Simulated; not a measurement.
The cost of calculations on C3H13GaO4Si

C3H13GaO4Si has 22 atoms, and is taken here as neutral and with spin multiplicity 1. A run at the CCSD(T)/def2-TZVPP level finished in 31 s, on one NVIDIA H100 GPU and 4 threads of an AMD EPYC 7R13 (Zen 3). Every run below took under a minute.

Neighbour distances include: Ga–O 2.06 Å, Ga–C 1.96 to 2.19 Å, Si–O 1.65 Å, Ga–H 1.88 Å. The geometry comes from a search for a transition state. Single points, computed with an electronic-structure code. Settings: def2-TZVPP. Each one ran with one NVIDIA H100 GPU and 4 threads of an AMD EPYC 7R13 (Zen 3).

Method     Energy (hartree)  Dipole (D)  Wall time  Notes
LDA        −2630.31915       0.97        3.8 s      also forces
PBE-D4     −2636.88072       0.95        4.8 s      also forces
B97M-V     −2637.26550       0.98        5.4 s      also forces
r²SCAN-D4  −2637.55579       0.98        4.0 s      also forces
B3LYP-D4   −2637.91072       0.95        3.4 s      also forces
PBE0-D4    −2636.96856       0.97        3.2 s      also forces
ωB97M-V    −2637.51424       0.99        4.9 s      also forces
PBE-QIDH   −2636.42531       –           3.7 s
MP2        −2634.92795       –           2.8 s
CCSD(T)    −2635.04784       –           31 s

No ratio to PBE-D4 is drawn for the higher levels, because of different settings or a GPU on a shared host.

Times are wall-clock times, each measured once on a host shared with other jobs, which makes it rough. Other jobs may have used the GPU too. The times of the program are those of a development build of December 2026. Unless noted, its times include a search for a lower state from other starts. Results belong to these settings; their convergence is not shown here.
